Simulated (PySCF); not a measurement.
# C2H7F5Ge2Si: results and run times by method

C2H7F5Ge2Si (SMILES FC(F)(F)C(F)(F)[SiH2][GeH2][GeH3]) has 17 atoms, and is taken here as neutral and with spin multiplicity 1. An NMR calculation at the B3LYP/pcSseg-1 level (260 basis functions) finished in 76 s in PySCF, on 1 thread of an Arm Neoverse V2.

Neighbour distances include: Ge–Ge 2.42 Å, Ge–Si 2.38 Å, Si–C 1.94 Å, C–F 1.32 to 1.36 Å. NMR calculations, run with PySCF 2.14.0 (with in-house routines). Settings: pcSseg-1 (260 functions); density fitting. Each one ran with 1 thread of an Arm Neoverse V2.

| Method | Mean C shielding (ppm) | Mean H shielding (ppm) | HOMO–LUMO gap (eV) | Wall time | Notes |
| --- | --- | --- | --- | --- | --- |
| B3LYP | 52.4 | 27.51 | 7.33 | 76 s |  |
| PBE0 | 59.7 | 27.31 | 7.74 | 74 s | continuum solvent, chloroform |

No cost ratio is given, since the runs differ in settings.

Each time is the wall time of a single run on a shared host, where other jobs can slow it. Results belong to these settings; their convergence is not shown here.
